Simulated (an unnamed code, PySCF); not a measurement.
# C6H8O2: results and run times by method

C6H8O2 (SMILES COCC1C=CC1=O) has 16 atoms, and is taken here as neutral and with spin multiplicity 1. A run at the CCSD(T)/def2-SVP level (152 basis functions) finished in 88 s in the unnamed code, on 2 threads of an Arm Neoverse V1.

Neighbour distances: C–O 1.20 to 1.41 Å, C–C 1.36 to 1.57 Å, C–H 1.09 to 1.11 Å. Single points, computed with the unnamed code. Hardware for each run: 2 threads of an Arm Neoverse V1.

| Method | Basis | Energy (hartree) | Correlation energy (hartree) | Wall time | Notes |
| --- | --- | --- | --- | --- | --- |
| MP2 | def2-TZVPP (360 functions) | −383.09496 | −1.43433 | 25 s | 8 frozen orbitals |
| CCSD(T) | def2-SVP (152 functions) | −382.48756 | −1.26541 | 88 s | 8 frozen orbitals |

No ratio is drawn from the two times, since the runs differ in settings.

Another geometry was used too. Neighbour distances: C–O 1.20 to 1.41 Å, C–C 1.34 to 1.55 Å, C–H 1.07 to 1.10 Å. NMR calculation, computed with PySCF 2.14.0 (with in-house routines). Settings: pcSseg-1 (176 functions); density fitting; PBE0. Result: mean C shielding 66.3 ppm, mean H shielding 27.16 ppm, HOMO–LUMO gap 5.62 eV.

Neighbour distances: C–O 1.20 to 1.41 Å, C–C 1.34 to 1.55 Å, C–H 1.07 to 1.10 Å. Single point, computed with the unnamed code. Settings: def2-SVP (152 functions); no search from other starts. r²SCAN-D4 took 4.2 s on 2 threads of an Arm Neoverse V1. Result: energy −383.31891 hartree, HOMO–LUMO gap 3.48 eV.

The CCSD(T)/def2-SVP run was launched with `dft run input.yaml --threads 2 --pin off --max-ram 5220MiB --events-out events.jsonl --progress --plain --runs-dir runs`.

Times are wall-clock times, each measured once on a shared host, where other jobs can slow it. The times of the unnamed code are those of a development build of December 2026. Unless noted, its times include a search for a lower state from other starts. The results hold for the settings shown, and need not be converged.
